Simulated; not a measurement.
# Timings for CNaOSi: r²SCAN, MP2 and more

CNaOSi (SMILES [O][C]1=[Si+][Na-]1) has 4 atoms, and is taken here as neutral and with spin multiplicity 2. A run at the MP2/def2-TZVPP level (136 basis functions) took 43 s, on 1 thread of an Arm Neoverse N1. Every run below took under a minute.

Neighbour distances: Na–Si 2.79 Å, Si–C 1.79 Å, Na–C 2.90 Å, C–O 1.17 Å. Single points, computed with an electronic-structure code. Settings: unrestricted. Hardware for each run: 1 thread of an Arm Neoverse N1.

| Method | Basis | Energy (hartree) | Correlation energy (hartree) | Dipole (D) | Wall time | Notes |
| --- | --- | --- | --- | --- | --- | --- |
| PBE0 | def2-TZVPD (155 functions) | −564.78017 | – | 7.38 | 26 s | also forces |
| MP2 | def2-TZVPP (136 functions) | −564.16744 | −0.64380 | – | 43 s | 8 frozen orbitals |
| CCSD(T) | def2-SVP (61 functions) | −563.64694 | −0.42277 | – | 15 s | 8 frozen orbitals |

No ratio to PBE0/def2-TZVPD is drawn for MP2/def2-TZVPP or CCSD(T)/def2-SVP, since the runs differ in settings.

Another geometry was used too. Neighbour distances: Na–Si 2.70 Å, Si–C 1.76 Å, Na–C 2.68 Å, C–O 1.21 Å. Single point, computed with an electronic-structure code. Settings: def2-SVP (61 functions); unrestricted; no search from other starts. r²SCAN-D4 took 6.9 s on 1 thread of an Arm Neoverse N1. Result: energy −564.71723 hartree.

The MP2/def2-TZVPP run was launched with `dft run input.yaml --threads 1 --pin off --max-ram 2610MiB --events-out events.jsonl --progress --plain --runs-dir runs`.

Times are wall-clock times, each measured once on a shared host, where other jobs can slow it. The program was a development build of December 2026, and later builds may differ in speed. Unless noted, its times include a search for a lower state from other starts. Results belong to these settings; their convergence is not shown here.
